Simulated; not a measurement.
# What PBE and HSE06 cost for Ga15O24

The system is a supercell of composition Ga15O24. A run at the HSE06 level (39 atoms, 1×1×1 shifted k mesh) needed 2.9 min, on 8 threads of an AMD EPYC 7R43 (Zen 3), building on an earlier run. Every run below took under five minutes.

Cell: 39 atoms, edges of 5.399, 10.798 and 10.798 Å, angles of 55.9°, 10.32 Å³ per atom. Single points with forces, computed with an electronic-structure code. Settings: a 1×1×1 shifted k mesh; spin-polarised; total moment held. Each run used 8 threads of an AMD EPYC 7R43 (Zen 3).

| Method | Basis | Gap (eV) | Largest force (eV/Å) | Net moment (μB) | Wall time | Notes |
| --- | --- | --- | --- | --- | --- | --- |
| PBE | PAW (an earlier set), 550 eV | 0.21 | 0.015 | 1.00 | 12 s |  |
| r²SCAN | PAW (an earlier set), 500 eV | 0.44 | 0.524 | 1.00 | 14 s |  |
| HSE06 | PAW (an earlier set), 420 eV | 1.57 | 1.090 | 1.00 | 2.9 min | started from an earlier run; also populations, field gradients and analysis of states |

No ratio to PBE is drawn for r²SCAN or HSE06, since the runs differ in settings. At one k point in this cell, the results of HSE06 may be off.

The HSE06 run was launched with `dft run input.yaml --threads 8 --pin off --max-ram 18841MiB --backend cpu --events-out ev --progress --plain --runs-dir out`.

Each time is the wall time of a single run on a shared host, where other jobs can slow it. The program was a development build of December 2026, and later builds may differ in speed. With spin, its times can include a search for a lower state. Gaps lie between the cell's highest filled and lowest empty level on the k mesh. The 1×1×1 mesh is coarse, and a denser one would cost more. The results hold for the settings shown, and need not be converged.
